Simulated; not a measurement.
# C4H11GeN at 3 levels of theory: results, times and hardware

C4H11GeN (SMILES [GeH3][N]1CCCC1) has 17 atoms, and is taken here as neutral and with spin multiplicity 1. A run at the CCSD(T)/def2-SVP level (157 basis functions) finished in 45 s, on 4 threads of an Arm Neoverse V2. Every run below took under a minute.

Neighbour distances include: Ge–N 1.85 Å, C–N 1.46 Å, C–C 1.55 Å, Ge–H 1.54 to 1.56 Å. Single points, run with an electronic-structure code. Each run used 4 threads of an Arm Neoverse V2.
- MP2 (def2-TZVPP, 357 functions; 14 frozen orbitals): 9.6 s; energy −2288.91528 hartree, correlation energy −1.15965 hartree
- CCSD(T) (def2-SVP, 157 functions; 14 frozen orbitals): 45 s; energy −2288.32291 hartree, correlation energy −1.06243 hartree

No cost ratio is given, since the runs differ in settings.

Another geometry was used too. Neighbour distances include: Ge–N 1.80 Å, C–N 1.45 Å, C–C 1.54 Å, Ge–H 1.49 to 1.52 Å. Single point, run with an electronic-structure code. Settings: def2-SVP (157 functions); no search from other starts. r²SCAN-D4 took 2.3 s on 4 threads of an Arm Neoverse V2. Result: energy −2290.23132 hartree.

The CCSD(T)/def2-SVP run was launched with `dft run input.yaml --threads 4 --pin off --max-ram 7830MiB --events-out events.jsonl --progress --plain --runs-dir runs`.

Each time is the wall time of a single run on a host shared with other jobs, which makes it rough. The program was a development build of December 2026, and later builds may differ in speed. Unless noted, its times include a search for a lower state from other starts. The results hold for the settings shown, and need not be converged.
